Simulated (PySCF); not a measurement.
# What KT2 and PBE0 cost for C4H9NSe

C4H9NSe (SMILES C=C[Se]CCN) has 15 atoms, and is taken here as neutral and with spin multiplicity 1. An NMR calculation at the PBE0/pcSseg-1 level (171 basis functions) took 22 s in PySCF, on 1 thread of an Arm Neoverse V2. Every run below took under a minute.

Neighbour distances include: C–Se 1.90 to 1.97 Å, C–N 1.45 Å, C–C 1.32 to 1.52 Å, N–H 1.01 to 1.02 Å. NMR calculations, run with PySCF 2.14.0 (with in-house routines). Settings: pcSseg-1 (171 functions); density fitting.

| Method | Mean C shielding (ppm) | Mean H shielding (ppm) | HOMO–LUMO gap (eV) | Wall time | Hardware | Notes |
| --- | --- | --- | --- | --- | --- | --- |
| KT2 | 103.6 | 27.87 | 4.31 | 18 s | 1 thread, Arm Neoverse V1 | continuum solvent, dimethylsulfoxide |
| PBE0 | 100.9 | 28.17 | 6.23 | 22 s | 1 thread, Arm Neoverse V2 | also field gradients |

No cost ratio is given, since the runs differ in hardware and settings.

Times are wall-clock times, each measured once on a host shared with other jobs, which makes it rough. Results belong to these settings; their convergence is not shown here.
